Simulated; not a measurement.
# What PBE and PBE0 cost for C2H3CuO2

C2H3CuO2 has 8 atoms, and is taken here as neutral and with spin multiplicity 3, which need not be its ground state. A run at the PBE0-D4/def2-TZVP level (187 basis functions) needed 12 s, on 4 threads of an Arm Neoverse V2.

Neighbour distances: Cu–O 1.75 Å, Cu–C 1.76 Å, C–O 1.15 to 1.39 Å, C–H 1.12 Å. Single points, run with an electronic-structure code. Settings: def2-TZVP (187 functions); unrestricted; no search from other starts. Hardware for each run: 4 threads of an Arm Neoverse V2.
- PBE-D4 (started from an earlier run): 9.5 s; energy −1868.49277 hartree
- r²SCAN-D4 (started from an earlier run): 30 s; energy −1868.85659 hartree
- PBE0-D4: 12 s; energy −1868.47528 hartree

No ratio to PBE-D4 is drawn for r²SCAN-D4 or PBE0-D4, because of different settings or a start from an earlier run.

The PBE0-D4 run was launched with `dft run in.yaml --threads 4 --pin off --events-out ev --progress --plain --max-ram 3916MiB`.

Times are wall-clock times, each measured once on a host shared with other jobs, which makes it rough. The times of the program are those of a development build of December 2026. The results hold for the settings shown, and need not be converged.
